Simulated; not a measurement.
What PBE and CCSD(T) cost for C2H5ClSi

C2H5ClSi (SMILES C#C.[SiH3]Cl) has 9 atoms, and is taken here as neutral and with spin multiplicity 1. A run at the CCSD(T)/def2-TZVPPD level (258 basis functions) finished in 2.1 min, on 4 threads of an Arm Neoverse V1.

Neighbour distances: Si–Cl 2.06 Å, C–C 1.20 Å, Si–H 1.48 Å, C–H 1.06 to 1.07 Å. No bond of normal length joins C2H2 and SiH3Cl, which come within 3.11 Å. Single points, run with an electronic-structure code. Each run used 4 threads of an Arm Neoverse V1.

Method     Basis                        Energy (hartree)  Correlation energy (hartree)  Wall time  Notes
PBE-D4     def2-TZVPPD (258 functions)  −828.46914        –                             2.3 s
revPBE-D4  def2-TZVPPD (258 functions)  −828.76686        –                             2.2 s
B97M-V     def2-TZVPPD (258 functions)  −828.72630        –                             8.5 s
r²SCAN-D4  def2-TZVPPD (258 functions)  −828.80884        –                             4.7 s
HF         STO-3G (33 functions)        −817.82711        –                             0.10 s
B3LYP-D4   def2-TZVPPD (258 functions)  −828.97435        –                             3.6 s
HSE06-D4   def2-TZVPPD (258 functions)  −828.52394        –                             3.4 s
ωB97M-V    def2-TZVPPD (258 functions)  −828.83195        –                             10 s
B2PLYP     def2-TZVPPD (258 functions)  −828.59956        –                             7.0 s      12 frozen orbitals
MP2        def2-QZVPPD (446 functions)  −827.80774        −0.68208                      19 s       12 frozen orbitals
CCSD(T)    def2-TZVPPD (258 functions)  −827.81508        −0.71422                      2.1 min    12 frozen orbitals

With matching settings and hardware, ωB97M-V/def2-TZVPPD took about 4.4 times as long as PBE-D4/def2-TZVPPD, B2PLYP/def2-TZVPPD about 3.1 times and CCSD(T)/def2-TZVPPD about 54 times. No ratio to PBE-D4/def2-TZVPPD is drawn for MP2/def2-QZVPPD, since the runs differ in settings.

The CCSD(T)/def2-TZVPPD run was launched with:
    dft run in.yaml --threads 4 --pin off --events-out ev --progress --plain --max-ram 9574MiB

Each time is the wall time of a single run on a host shared with other jobs, which makes it rough. The program was a development build of December 2026, and later builds may differ in speed. Unless noted, its times include a search for a lower state from other starts. Results belong to these settings; their convergence is not shown here.
